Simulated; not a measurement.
# The cost of calculations on CH7NSiSn

CH7NSiSn (SMILES C1[NH][SnH2][SiH2]1) has 11 atoms, and is taken here as neutral and with spin multiplicity 1. A run at the CCSD(T)/def2-TZVPP level (252 basis functions) needed 3.7 min, on 4 threads of an Arm Neoverse V1.

Neighbour distances include: Sn–Si 2.55 Å, Sn–N 2.05 Å, Si–C 1.91 Å, C–N 1.47 Å. Single points, computed with an electronic-structure code. Settings: core potential. Each run used 4 threads of an Arm Neoverse V1.

| Method | Basis | Energy (hartree) | Correlation energy (hartree) | HOMO–LUMO gap (eV) | Dipole (D) | Wall time | Notes |
| --- | --- | --- | --- | --- | --- | --- | --- |
| PBE-D4 | def2-TZVPP (252 functions) | −600.59747 | – | 3.51 | 0.71 | 2.9 s | also forces |
| r²SCAN-D4 | def2-TZVPP (252 functions) | −600.86746 | – | 4.02 | 0.72 | 6.0 s | also forces |
| B3LYP-D4 | def2-TZVPP (252 functions) | −600.98303 | – | 5.12 | 0.74 | 5.5 s | also forces |
| PBE0-D4 | def2-TZVPP (252 functions) | −600.64654 | – | 5.58 | – | 3.5 s |  |
| ωB97X-V | def2-TZVPP (252 functions) | −600.77795 | – | 9.78 | – | 9.5 s |  |
| B2PLYP | def2-TZVPP (252 functions) | −600.45069 | – | – | – | 7.0 s | 11 frozen orbitals |
| MP2 | def2-QZVPP (476 functions) | −599.77945 | −1.08726 | – | – | 27 s | 11 frozen orbitals |
| CCSD(T) | def2-TZVPP (252 functions) | −599.58333 | −0.90661 | – | – | 3.7 min | 11 frozen orbitals |

On like hardware and at like settings, r²SCAN-D4/def2-TZVPP took about 2.1 times as long as PBE-D4/def2-TZVPP, and B3LYP-D4/def2-TZVPP about 1.9 times. No ratio to PBE-D4/def2-TZVPP is drawn for the other higher levels, since the runs differ in settings.

The CCSD(T)/def2-TZVPP run was launched with `dft run in.yaml --threads 4 --pin off --events-out ev --progress --plain --max-ram 10444MiB`.

Each time is the wall time of a single run on a host shared with other jobs, which makes it rough. The program was a development build of December 2026, and later builds may differ in speed. Unless noted, its times include a search for a lower state from other starts. Results belong to these settings; their convergence is not shown here.
